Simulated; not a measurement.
# CoIn15O23: results and run times by method

The system is a supercell of composition CoIn15O23 with a charge of −1 per cell. A run at the r²SCAN level (39 atoms, 1×1×1 shifted k mesh) took 63 s, on 8 threads of an Intel Xeon 6975P-C (Granite Rapids). Every run below took under five minutes.

Cell: 39 atoms, edges of 8.910 Å, angles of 109.5°, 13.96 Å³ per atom. Single points with forces, run with an electronic-structure code. Settings: a 1×1×1 shifted k mesh; spin-polarised; total moment held. Hardware for each run: 8 threads of an Intel Xeon 6975P-C (Granite Rapids).

| Method | Basis | Gap (eV) | Largest force (eV/Å) | Net moment (μB) | Wall time |
| --- | --- | --- | --- | --- | --- |
| LDA | PAW (an earlier set), 420 eV | 0.28 | 0.368 | 1.00 | 7.8 s |
| PBE | PAW (an earlier set), 550 eV | 0.65 | 0.010 | 1.00 | 16 s |
| r²SCAN | PAW (an earlier set), 500 eV | 1.35 | – | 1.00 | 63 s |

No ratio to PBE is drawn for r²SCAN, since the runs differ in settings.

The r²SCAN run was launched with `dft run input.yaml --threads 8 --pin off --max-ram 18841MiB --backend cpu --events-out ev --progress --plain --runs-dir out`.

Each time is the wall time of a single run on a host shared with other jobs, which makes it rough. The times of the program are those of a development build of December 2026. With spin, its times can include a search for a lower state. Gaps lie between the cell's highest filled and lowest empty level on the k mesh. The 1×1×1 mesh is coarse, and a denser one would cost more. Some runs may not have reached the lowest state. Results belong to these settings; their convergence is not shown here.
